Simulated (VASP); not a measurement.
# How long does PBE0 take for C14N?

The system is a supercell of composition C14N. A run at the PBE0 level (15 atoms, 2×2×2 shifted k mesh) needed 27 min in VASP, with 1 MPI rank on an Intel Xeon (Emerald Rapids).

Cell: 15 atoms, edges of 7.108, 3.554 and 3.554 Å, angles of 90°, 5.98 Å³ per atom. Single points with forces, stress and populations, run with VASP 6.6.1. Settings: plane waves to 520 eV with PAW (C, N); a 2×2×2 shifted k mesh; spin-polarised.
- PBEsol (also fields on a grid): 67 s with 1 MPI rank on an Intel Xeon Platinum 8259CL (Cascade Lake); gap 0.47 eV, pressure 12.6 GPa, largest force 9.619 eV/Å, net moment 1.00 μB
- revPBE: 64 s with 1 MPI rank on an Intel Xeon Platinum 8259CL (Cascade Lake); gap 0.51 eV, pressure 23.1 GPa, largest force 9.695 eV/Å, net moment 1.00 μB
- PBE0 (PRECFOCK = Fast): 27 min with 1 MPI rank on an Intel Xeon (Emerald Rapids); gap 2.14 eV, pressure 10.0 GPa, largest force 10.395 eV/Å, net moment 1.00 μB

No ratio to PBEsol is drawn for PBE0, since the runs differ in hardware and settings. The gap is 1.67 eV wider with PBE0 than with PBEsol. The forces show that the atoms are well away from equilibrium. The time of PBE0 includes a first step with PBE, which took 67 s.

Each step of the PBE0 run was launched with `mpirun -np 1 vasp_std > vasp.out`.

Each time is the wall time of a single run on a host shared with other jobs, which makes it rough. Gaps lie between the cell's highest filled and lowest empty level on the k mesh. The 2×2×2 mesh is coarse, and a denser one would cost more. The results hold for the settings shown, and need not be converged.
